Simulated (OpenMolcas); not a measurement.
# How long does M06-HF take for C7H15Br?

C7H15Br has 23 atoms, and is taken here with a charge of −1 and with spin multiplicity 2. A run at the M06-HF/6-31G level (120 basis functions) finished in 85 s in OpenMolcas, on 1 thread of an Arm Neoverse V1. Every run below took under five minutes.

Neighbour distances: C–Br 1.96 Å, C–C 1.52 to 1.53 Å, C–H 1.09 Å. Single points, computed with OpenMolcas 26.06. Settings: unrestricted. Each one ran with 1 thread of an Arm Neoverse V1.

| Method | Basis | Energy (hartree) | Wall time | Notes |
| --- | --- | --- | --- | --- |
| N12 | 6-31G** (205 functions) | −2850.96383 | 1.9 min | RICD fitting |
| M06-HF | 6-31G (120 functions) | −2849.52187 | 85 s |  |

No cost ratio is given, since the runs differ in settings. The highest filled level lies above zero in at least one run, where the extra charge is then held only by the finite basis.

The M06-HF/6-31G run was launched with `pymolcas job.input > job.log`.

Each time is the wall time of a single run on a host shared with other jobs, which makes it rough. Results belong to these settings; their convergence is not shown here.
